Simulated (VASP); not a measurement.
# What PBEsol and r²SCAN cost for KRuO2

The system is a crystal of composition KRuO2. A run at the r²SCAN level (8 atoms, 7×7×3 k mesh) took 7.4 min in VASP, with 1 MPI rank on an AMD EPYC (Zen 5). Every run below took under ten minutes.

Cell: 8 atoms, space group P4/nmm, edges of 3.916, 3.916 and 8.125 Å, angles of 90°, 15.57 Å³ per atom. Single points with forces and stress, run with VASP 6.6.1. Settings: no spin polarisation. Each run used 1 MPI rank on an AMD EPYC (Zen 5).
- PBEsol (plane waves to 600 eV with PAW (K_sv, O, Ru_pv); 5×5×3 mesh; symmetry off; also fields on a grid): 3.8 min; no gap, pressure −2.1 GPa, largest force 1.525 eV/Å
- r²SCAN (plane waves to 660 eV with PAW (K_sv, O, Ru_pv); 7×7×3 mesh): 7.4 min; no gap, pressure −0.2 GPa, largest force 1.419 eV/Å

No ratio is drawn from the two times, since the runs differ in settings. The forces show that the atoms are well away from equilibrium. The time of r²SCAN includes a first step with PBE, which took 2.1 min.

Each step of the r²SCAN run was launched with `mpirun -np 1 vasp_std > vasp.out`.

Times are wall-clock times, each measured once on a host shared with other jobs, which makes it rough. The results hold for the settings shown, and need not be converged.
